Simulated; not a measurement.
# CH2BSe: results and run times by method

CH2BSe has 5 atoms, and is taken here as neutral and with spin multiplicity 2. A run at the CCSD(T)/def2-TZVPP level (138 basis functions) finished in 95 s, on 2 threads of an Arm Neoverse V1.

Neighbour distances include: C–Se 1.98 Å, B–Se 2.06 Å, B–C 1.38 Å, Se–H 1.49 Å. Single points, computed with an electronic-structure code. Settings: def2-TZVPP (138 functions); unrestricted. Each run used 2 threads of an Arm Neoverse V1.

| Method | Energy (hartree) | Correlation energy (hartree) | Wall time | Notes |
| --- | --- | --- | --- | --- |
| PBE-D4 | −2465.14765 | – | 2.7 s |  |
| r²SCAN-D4 | −2465.54728 | – | 7.5 s |  |
| B3LYP-D4 | −2465.63872 | – | 4.0 s |  |
| PBE0-D4 | −2465.22980 | – | 4.0 s |  |
| ωB97M-V | −2465.42403 | – | 15 s |  |
| CCSD(T) | −2464.00136 | −0.55272 | 95 s | 11 frozen orbitals |

No ratio to PBE-D4 is drawn for the higher levels, because of different settings or searches for a lower state.

The CCSD(T) run was launched with `dft run in.yaml --threads 2 --pin off --events-out ev --progress --plain --max-ram 4352MiB`.

Each time is the wall time of a single run on a shared host, where other jobs can slow it. The times of the program are those of a development build of December 2026. Unless noted, its times include a search for a lower state from other starts. The results hold for the settings shown, and need not be converged.
